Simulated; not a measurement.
The cost of calculations on NS

NS has 2 atoms, and is taken here with a charge of −1 and with spin multiplicity 3, which need not be its ground state. A run at the CCSDT(Q)/aug-cc-pVDZ level (50 basis functions) took 76 s, on 1 thread of an Arm Neoverse N1. Every run below took under five minutes.

Neighbour distances: N–S 1.55 Å. Single points, run with an electronic-structure code. Each run used 1 thread of an Arm Neoverse N1.

Method         Basis                       Energy (hartree)  Correlation energy (hartree)  Wall time  Notes
PBE            aug-cc-pVDZ (50 functions)  −452.69716        –                             1.3 s      unrestricted
r²SCAN         aug-cc-pVDZ (50 functions)  −452.87212        –                             3.4 s      unrestricted
HF             aug-cc-pVDZ (50 functions)  −451.96705        –                             0.60 s     unrestricted
B3LYP          aug-cc-pVDZ (50 functions)  −452.94436        –                             1.7 s      unrestricted
PBE0           aug-cc-pVDZ (50 functions)  −452.72378        –                             1.7 s      unrestricted
ωB97M-V        aug-cc-pVDZ (50 functions)  −452.88875        –                             6.5 s      unrestricted
B2PLYP         aug-cc-pVDZ (50 functions)  −452.74102        –                             2.0 s      6 frozen orbitals; unrestricted
RPA@PBE        aug-cc-pVDZ (50 functions)  −452.40330        −0.46628                      1.7 s      6 frozen orbitals; unrestricted
MRCISD+Q(4,4)  6-31G* (34 functions)       −452.19042        –                             1.7 s      frozen core; restricted open-shell
CCSD(T)        aug-cc-pVDZ (50 functions)  −452.27908        −0.31202                      4.1 s      6 frozen orbitals; unrestricted
CCSDT(Q)       aug-cc-pVDZ (50 functions)  −452.28136        −0.31431                      76 s       6 frozen orbitals; unrestricted

No ratio to PBE/aug-cc-pVDZ is drawn for the higher levels, because of different settings or searches for a lower state. The highest filled level lies above zero in at least one run, where the extra charge is then held only by the finite basis. CCSDT(Q)/aug-cc-pVDZ lies 2.28 millihartree below CCSD(T)/aug-cc-pVDZ.

The CCSDT(Q)/aug-cc-pVDZ run was launched with:
    dft run in.yaml --threads 1 --pin off --events-out ev --progress --plain --max-ram 2393MiB

Each time is the wall time of a single run on a shared host, where other jobs can slow it. The times of the program are those of a development build of December 2026. Unless noted, its times include a search for a lower state from other starts. The results hold for the settings shown, and need not be converged.
